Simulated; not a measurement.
The cost of calculations on Y2Ni2Ga

The system is a crystal of composition Y2Ni2Ga. A run at the r²SCAN level (5 atoms, 10×10×10 k mesh) finished in 2.5 min, on 2 threads of an Arm Neoverse N1. Every run below took under five minutes.

Cell: 5 atoms, space group Immm, edges of 4.171, 5.331 and 5.335 Å, angles of 120°, 113° and 90°, 18.34 Å³ per atom. Single points with forces, stress, Bader charges and fields on a grid, run with an electronic-structure code. Settings: a 10×10×10 k mesh; no spin polarisation. Hardware for each run: 2 threads of an Arm Neoverse N1.

Method  Basis        Gap (eV)  Pressure (GPa)  Largest force (eV/Å)  Wall time
PBEsol  PAW, 420 eV  none      −2.6            0.009                 66 s
r²SCAN  PAW, 500 eV  none      0.1             0.019                 2.5 min

No ratio is drawn from the two times, since the runs differ in settings.

The r²SCAN run was launched with:
    dft run input.yaml --threads 2 --pin off --max-ram 4096MiB --backend cpu --events-out ev --progress --plain --runs-dir out

Each time is the wall time of a single run on a host shared with other jobs, which makes it rough. The times of the program are those of a development build of December 2026. The results hold for the settings shown, and need not be converged.
